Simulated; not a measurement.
# CH2Cr: results and run times by method

CH2Cr has 4 atoms, and is taken here with a charge of +1 and with spin multiplicity 8, which need not be its ground state. A run at the CCSDT(Q)/def2-SVP level (55 basis functions) needed 38 s, on 1 thread of an Arm Neoverse V2. Every run below took under a minute.

Neighbour distances: Cr–C 1.99 Å, C–H 1.09 Å. Single points, run with an electronic-structure code. Settings: def2-SVP (55 functions). Each one ran with 1 thread of an Arm Neoverse V2.

| Method | Energy (hartree) | Correlation energy (hartree) | Wall time | Notes |
| --- | --- | --- | --- | --- |
| LDA | −1080.47743 | – | 0.72 s | unrestricted |
| PBE | −1082.84483 | – | 1.8 s | unrestricted |
| r²SCAN | −1083.10710 | – | 3.9 s | unrestricted |
| HF | −1081.84105 | – | 1.1 s | unrestricted |
| B3LYP | −1083.16154 | – | 2.4 s | unrestricted |
| PBE0 | −1082.89248 | – | 2.2 s | unrestricted |
| ωB97M-V | −1083.05139 | – | 11 s | unrestricted |
| B2PLYP | −1082.81851 | – | 2.3 s | 10 frozen orbitals; unrestricted |
| RPA@PBE | −1082.12761 | −0.30306 | 2.2 s | 10 frozen orbitals; unrestricted |
| SC-NEVPT2(11,11) | −1081.98233 | – | 9.0 s | frozen core; restricted open-shell |
| CCSD(T) | −1082.01863 | −0.17758 | 7.0 s | 10 frozen orbitals; unrestricted |
| CCSDT(Q) | −1082.01931 | −0.17825 | 38 s | 10 frozen orbitals; unrestricted |

No ratio to PBE is drawn for the higher levels, because of different settings or searches for a lower state. CCSDT(Q) lies 0.68 millihartree below CCSD(T).

The CCSDT(Q) run was launched with `dft run in.yaml --threads 1 --pin off --events-out ev --progress --plain --max-ram 2393MiB`.

Each time is the wall time of a single run on a host shared with other jobs, which makes it rough. The program was a development build of December 2026, and later builds may differ in speed. Unless noted, its times include a search for a lower state from other starts. Results belong to these settings; their convergence is not shown here.
